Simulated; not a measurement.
# LiCuSi2H4: results and run times by method

LiCuSi2H4 has 8 atoms, and is taken here as neutral and with spin multiplicity 1. A run at the r²SCAN-D4/def2-SVP level (96 basis functions) finished in 4.2 s, on 2 threads of an Arm Neoverse V2. Every run below took under ten seconds.

Neighbour distances: Li–Cu 2.31 Å, Si–Si 2.27 Å, Li–Si 2.54 to 2.56 Å, Si–H 1.45 to 1.49 Å. Single points, computed with an electronic-structure code. Each one ran with 2 threads of an Arm Neoverse V2.

| Method | Basis | Energy (hartree) | Wall time | Notes |
| --- | --- | --- | --- | --- |
| r²SCAN-D4 | def2-SVP (96 functions) | −2228.81574 | 4.2 s | no search from other starts |
| HF | STO-3G (45 functions) | −2201.07545 | 2.0 s |  |

No cost ratio is given, since the runs differ in settings.

The r²SCAN-D4/def2-SVP run was launched with `dft run input.yaml --threads 2 --pin off --max-ram 4350MiB --events-out events.jsonl --progress --plain --runs-dir runs`.

Times are wall-clock times, each measured once on a host shared with other jobs, which makes it rough. The program was a development build of December 2026, and later builds may differ in speed. Unless noted, its times include a search for a lower state from other starts. The results hold for the settings shown, and need not be converged.
